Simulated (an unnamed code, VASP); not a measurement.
# The cost of calculations on B2O3

The system is a crystal of composition B2O3. A run at the HSE06 level (5 atoms, 9×9×2 k mesh) finished in 15 s in the unnamed code, on one NVIDIA H100 GPU and 2 threads of an AMD EPYC 7R13 (Zen 3).

Cell: 5 atoms, space group P-3m1, edges of 2.424, 2.424 and 6.844 Å, angles of 90°, 90° and 120°, 6.97 Å³ per atom. Single points with forces and stress, computed with the unnamed code. Settings: no spin polarisation.
- PBE (plane waves to 420 eV with PAW; 9×9×4 mesh): 0.59 s on 4 threads of an Arm Neoverse V1; gap 3.88 eV, pressure 6.1 GPa, largest force 0.366 eV/Å
- r²SCAN (plane waves to 500 eV with PAW; 12×12×4 mesh; also bands on a path): 3.4 s on 2 threads of an AMD EPYC 7R13 (Zen 3); gap 4.37 eV, pressure 0.0 GPa, largest force 0.000 eV/Å
- HSE06 (plane waves to 420 eV with PAW; 9×9×2 mesh; also bands on a path): 15 s on one NVIDIA H100 GPU and 2 threads of an AMD EPYC 7R13 (Zen 3); gap 5.48 eV, pressure −4.5 GPa, largest force 0.178 eV/Å
- PBE0 (plane waves to 420 eV with PAW; 9×9×2 mesh; also bands on a path and fields on a grid): 12 s on one NVIDIA H100 GPU and 2 threads of an AMD EPYC 7R13 (Zen 3); gap 6.24 eV, pressure −4.3 GPa, largest force 0.177 eV/Å

No ratio to PBE is drawn for r²SCAN, HSE06 or PBE0, since the runs differ in hardware and settings.

Starting cell: 5 atoms, space group P-3m1, edges of 2.422, 2.422 and 7.391 Å, angles of 90°, 90° and 120°, 7.51 Å³ per atom. Relaxation of cell and atoms, computed with VASP 6.6.1. Settings: plane waves to 660 eV with PAW (B, O); a 12×12×4 k mesh; no spin polarisation. r²SCAN+rVV10 result: relaxed volume 6.63 Å³/atom, gap 4.31 eV.

r²SCAN+rVV10 includes a first relaxation with PBE.

Each step of the r²SCAN+rVV10 run was launched with `mpirun -np 1 vasp_std > vasp.out`.

Times are wall-clock times, each measured once on a shared host, where other jobs can slow it. Other jobs may have used the GPU too. The unnamed code was a development build of December 2026, and later builds may differ in speed. Gaps are read on the k mesh, which can miss the band edges. The results hold for the settings shown, and need not be converged.
